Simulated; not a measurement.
# What PBE and CCSD(T) cost for CaCl2

CaCl2 has 3 atoms, and is taken here as neutral and with spin multiplicity 1. A run at the CCSD(T)/def2-TZVPP level (120 basis functions) took 11 s, on 4 threads of an Intel Xeon at 2.5 GHz, building on an earlier run.

Neighbour distances: Ca–Cl 2.46 Å. Single points, run with an electronic-structure code. Settings: no search from other starts. Each one ran with 4 threads of an Intel Xeon at 2.5 GHz.

| Method | Basis | Energy (hartree) | Correlation energy (hartree) | HOMO–LUMO gap (eV) | Dipole (D) | Wall time | Notes |
| --- | --- | --- | --- | --- | --- | --- | --- |
| PBE-D4 | def2-TZVP (110 functions) | −1597.59248 | – | 4.09 | – | 2.1 s | started from an earlier run |
| revPBE-D4 | def2-TZVP (110 functions) | −1597.92156 | – | 4.13 | – | 3.5 s | started from an earlier run |
| r²SCAN-D4 | def2-TZVP (110 functions) | −1598.09732 | – | 5.00 | 0.59 | 7.5 s | started from an earlier run; also forces |
| HF | def2-TZVP (110 functions) | −1595.97331 | – | 11.35 | – | 3.3 s | started from an earlier run |
| B3LYP-D4 | 6-31G (53 functions) | −1598.12592 | – | 5.28 | – | 2.2 s |  |
| r²SCAN0-D4 | def2-TZVP (110 functions) | −1598.09024 | – | 6.72 | – | 6.5 s | started from an earlier run |
| r²SCANh-D4 | def2-TZVP (110 functions) | −1598.09418 | – | 5.69 | – | 7.5 s | started from an earlier run |
| MP2 | def2-TZVP (110 functions) | −1596.54378 | −0.57046 | – | – | 4.3 s | 15 frozen orbitals; started from an earlier run |
| RPA@PBE | def2-TZVP (110 functions) | −1596.85567 | −0.92049 | – | – | 6.5 s | 15 frozen orbitals; started from an earlier run |
| CCSD(T) | def2-TZVPP (120 functions) | −1596.61739 | −0.64391 | – | – | 11 s | 15 frozen orbitals; started from an earlier run |

No ratio to PBE-D4/def2-TZVP is drawn for the higher levels, because of different settings or a start from an earlier run.

The CCSD(T)/def2-TZVPP run was launched with `dft run in.yaml --threads 4 --pin off --events-out ev --progress --plain --max-ram 3916MiB`.

Times are wall-clock times, each measured once on a host shared with other jobs, which makes it rough. The program was a development build of December 2026, and later builds may differ in speed. The results hold for the settings shown, and need not be converged.
